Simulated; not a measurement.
Timings for LuScB2O6: PBE and r²SCAN

The system is a crystal of composition LuScB2O6. A run at the r²SCAN level (10 atoms, 6×6×6 k mesh) took 2.7 min, on 2 threads of an Intel Xeon at 2.5 GHz (Skylake/Cascade Lake). Every run below took under five minutes.

Cell: 10 atoms, space group R-3, edges of 4.856, 4.856 and 5.973 Å, angles of 66°, 66° and 60°, 10.77 Å³ per atom. Single points with forces, stress, Bader charges and fields on a grid, computed with an electronic-structure code. Settings: plane waves to 500 eV with PAW; a 6×6×6 k mesh; no spin polarisation. Hardware for each run: 2 threads of an Intel Xeon at 2.5 GHz (Skylake/Cascade Lake).

Method  Gap (eV)  Pressure (GPa)  Largest force (eV/Å)  Wall time
PBE     4.38      1.6             0.247                 2.4 min
r²SCAN  4.92      −3.0            0.394                 2.7 min

No cost ratio is given, since the runs differ in settings. The gap is 0.54 eV wider with r²SCAN than with PBE.

The r²SCAN run was launched with:
    dft run input.yaml --threads 2 --pin off --max-ram 4096MiB --backend cpu --events-out ev --progress --plain --runs-dir out

Times are wall-clock times, each measured once on a host shared with other jobs, which makes it rough. The times of the program are those of a development build of December 2026. Gaps are read on the k mesh, which can miss the band edges. Results belong to these settings; their convergence is not shown here.
